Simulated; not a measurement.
# CH5BSi: results and run times by method

CH5BSi has 8 atoms, and is taken here with a charge of +1 and with spin multiplicity 2. A run at the CCSD(T)/def2-TZVPP level (174 basis functions) needed 62 s, on 2 threads of an Arm Neoverse V2. Every run below took under five minutes.

Neighbour distances include: Si–C 2.03 Å, B–Si 1.90 Å, B–C 1.49 Å, Si–H 1.48 to 1.49 Å. Single points, computed with an electronic-structure code. Settings: unrestricted. Each one ran with 2 threads of an Arm Neoverse V2.

| Method | Basis | Energy (hartree) | Correlation energy (hartree) | Wall time | Notes |
| --- | --- | --- | --- | --- | --- |
| PBE-D4 | def2-TZVPP (174 functions) | −354.82722 | – | 3.0 s |  |
| r²SCAN-D4 | def2-TZVPP (174 functions) | −355.00683 | – | 7.5 s |  |
| B3LYP-D4 | def2-TZVPP (174 functions) | −355.11129 | – | 4.3 s |  |
| PBE0-D4 | def2-TZVPP (174 functions) | −354.86805 | – | 3.9 s |  |
| ωB97M-V | def2-TZVPP (174 functions) | −355.00710 | – | 14 s |  |
| B2PLYP | def2-TZVPP (174 functions) | −354.88382 | – | 6.5 s | 7 frozen orbitals |
| MP2 | def2-QZVPP (334 functions) | −354.43304 | −0.37290 | 25 s | 7 frozen orbitals |
| CCSD(T) | def2-TZVPP (174 functions) | −354.46040 | −0.41229 | 62 s | 7 frozen orbitals |

No ratio to PBE-D4/def2-TZVPP is drawn for the higher levels, because of different settings or searches for a lower state.

The CCSD(T)/def2-TZVPP run was launched with `dft run in.yaml --threads 2 --pin off --events-out ev --progress --plain --max-ram 4352MiB`.

Times are wall-clock times, each measured once on a host shared with other jobs, which makes it rough. The program was a development build of December 2026, and later builds may differ in speed. Unless noted, its times include a search for a lower state from other starts. Results belong to these settings; their convergence is not shown here.
